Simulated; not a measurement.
# C2H8AlBSi: results and run times by method

C2H8AlBSi (SMILES [AlH2][C]1([SiH3])BC1) has 13 atoms, and is taken here as neutral and with spin multiplicity 1. A run at the CCSD(T)/def2-TZVPP level (289 basis functions) took 5.3 min, on 4 threads of an Arm Neoverse N1.

Neighbour distances include: Si–C 1.85 Å, Al–C 1.93 Å, C–C 1.57 Å, B–C 1.50 to 1.52 Å. Single points, run with an electronic-structure code. Each run used 4 threads of an Arm Neoverse N1.

| Method | Basis | Energy (hartree) | Correlation energy (hartree) | HOMO–LUMO gap (eV) | Dipole (D) | Wall time | Notes |
| --- | --- | --- | --- | --- | --- | --- | --- |
| PBE-D4 | def2-TZVPP (289 functions) | −637.34369 | – | 3.53 | 0.42 | 6.0 s | also forces |
| r²SCAN-D4 | def2-TZVPP (289 functions) | −637.66634 | – | 4.07 | 0.48 | 12 s | also forces |
| B3LYP-D4 | def2-TZVPP (289 functions) | −637.86110 | – | 5.16 | 0.44 | 12 s | also forces |
| PBE0-D4 | def2-TZVPP (289 functions) | −637.41989 | – | 5.56 | – | 7.5 s |  |
| ωB97X-V | def2-TZVPP (289 functions) | −637.67704 | – | 9.85 | – | 17 s |  |
| B2PLYP | def2-TZVPP (289 functions) | −637.44124 | – | – | – | 14 s | 13 frozen orbitals |
| MP2 | def2-QZVPP (551 functions) | −636.62728 | −0.68240 | – | – | 51 s | 13 frozen orbitals |
| CCSD(T) | def2-TZVPP (289 functions) | −636.65137 | −0.72753 | – | – | 5.3 min | 13 frozen orbitals |

On like hardware and at like settings, r²SCAN-D4/def2-TZVPP took about 1.9 times as long as PBE-D4/def2-TZVPP, and B3LYP-D4/def2-TZVPP about 1.9 times. No ratio to PBE-D4/def2-TZVPP is drawn for the other higher levels, since the runs differ in settings.

The CCSD(T)/def2-TZVPP run was launched with `dft run in.yaml --threads 4 --pin off --events-out ev --progress --plain --max-ram 10444MiB`.

Times are wall-clock times, each measured once on a host shared with other jobs, which makes it rough. The times of the program are those of a development build of December 2026. Unless noted, its times include a search for a lower state from other starts. Results belong to these settings; their convergence is not shown here.
